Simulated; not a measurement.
# C2H10AlBSi: results and run times by method

C2H10AlBSi (SMILES [BH2][Al]([SiH3])[CH2]C) has 15 atoms, and is taken here as neutral and with spin multiplicity 1. A run at the CCSD(T)/def2-TZVPP level (317 basis functions) finished in 20 min, on 4 threads of an Arm Neoverse V1.

Neighbour distances include: Al–Si 2.47 Å, Al–C 1.97 Å, Al–B 2.12 Å, C–C 1.53 Å. Single points, computed with an electronic-structure code. Each run used 4 threads of an Arm Neoverse V1.

| Method | Basis | Energy (hartree) | Correlation energy (hartree) | HOMO–LUMO gap (eV) | Dipole (D) | Wall time | Notes |
| --- | --- | --- | --- | --- | --- | --- | --- |
| LDA | def2-TZVPP (317 functions) | −635.67712 | – | 2.41 | – | 2.0 s |  |
| BLYP-D4 | def2-TZVPP (317 functions) | −638.94314 | – | 2.67 | – | 3.4 s |  |
| B97M-V | def2-TZVPP (317 functions) | −638.87651 | – | 3.02 | – | 14 s |  |
| r²SCAN-D4 | def2-TZVPP (317 functions) | −638.86913 | – | 3.14 | 1.26 | 7.0 s | also forces |
| HSE06-D4 | def2-TZVPP (317 functions) | −638.60477 | – | 3.85 | – | 5.5 s |  |
| PBE0-D4 | def2-TZVPP (317 functions) | −638.62584 | – | 4.62 | – | 4.7 s |  |
| r²SCAN0-D4 | def2-TZVPP (317 functions) | −638.85655 | – | 4.92 | – | 8.0 s |  |
| B2PLYP | def2-TZVPP (317 functions) | −638.64372 | – | – | – | 9.0 s | 13 frozen orbitals |
| MP2 | def2-QZVPP (611 functions) | −637.81702 | −0.69971 | – | – | 38 s | 13 frozen orbitals |
| RPA@PBE | def2-TZVPP (317 functions) | −638.26702 | −1.23038 | – | – | 8.0 s | 13 frozen orbitals |
| CCSD(T) | def2-TZVPP (317 functions) | −637.85792 | −0.76141 | – | – | 20 min | 13 frozen orbitals |

On like hardware and at like settings, B2PLYP/def2-TZVPP took about 4.5 times as long as LDA/def2-TZVPP, RPA@PBE/def2-TZVPP about 4.0 times and CCSD(T)/def2-TZVPP about 610 times. No ratio to LDA/def2-TZVPP is drawn for r²SCAN-D4/def2-TZVPP or MP2/def2-QZVPP, since the runs differ in settings.

The CCSD(T)/def2-TZVPP run was launched with `dft run in.yaml --threads 4 --pin off --events-out ev --progress --plain --max-ram 10444MiB`.

Each time is the wall time of a single run on a host shared with other jobs, which makes it rough. The times of the program are those of a development build of December 2026. Unless noted, its times include a search for a lower state from other starts. Results belong to these settings; their convergence is not shown here.
